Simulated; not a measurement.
# How long does CCSD(T) take for BSiH4Se?

BSiH4Se has 7 atoms, and is taken here with a charge of +1 and with spin multiplicity 1. A run at the CCSD(T)/def2-TZVPP level (177 basis functions) needed 44 s, on 2 threads of an Arm Neoverse V1.

Neighbour distances: B–Se 1.91 Å, B–Si 1.82 Å, Se–H 1.48 Å, Si–H 1.47 Å. Single points, computed with an electronic-structure code. Settings: def2-TZVPP (177 functions). Each run used 2 threads of an Arm Neoverse V1.

| Method | Energy (hartree) | Correlation energy (hartree) | HOMO–LUMO gap (eV) | Wall time | Notes |
| --- | --- | --- | --- | --- | --- |
| PBE-D4 | −2717.36818 | – | – | 2.0 s |  |
| r²SCAN-D4 | −2717.86046 | – | – | 3.7 s |  |
| B3LYP-D4 | −2717.98922 | – | – | 2.7 s |  |
| PBE0-D4 | −2717.47539 | – | 3.01 | 2.8 s |  |
| ωB97M-V | −2717.73296 | – | – | 9.5 s |  |
| CCSD(T) | −2715.96340 | −0.53755 | – | 44 s | 15 frozen orbitals |

On like hardware and at like settings, r²SCAN-D4 took about 1.9 times as long as PBE-D4, ωB97M-V about 4.8 times and CCSD(T) about 22 times.

The CCSD(T) run was launched with `dft run in.yaml --threads 2 --pin off --events-out ev --progress --plain --max-ram 4352MiB`.

Each time is the wall time of a single run on a shared host, where other jobs can slow it. The times of the program are those of a development build of December 2026. Unless noted, its times include a search for a lower state from other starts. The results hold for the settings shown, and need not be converged.
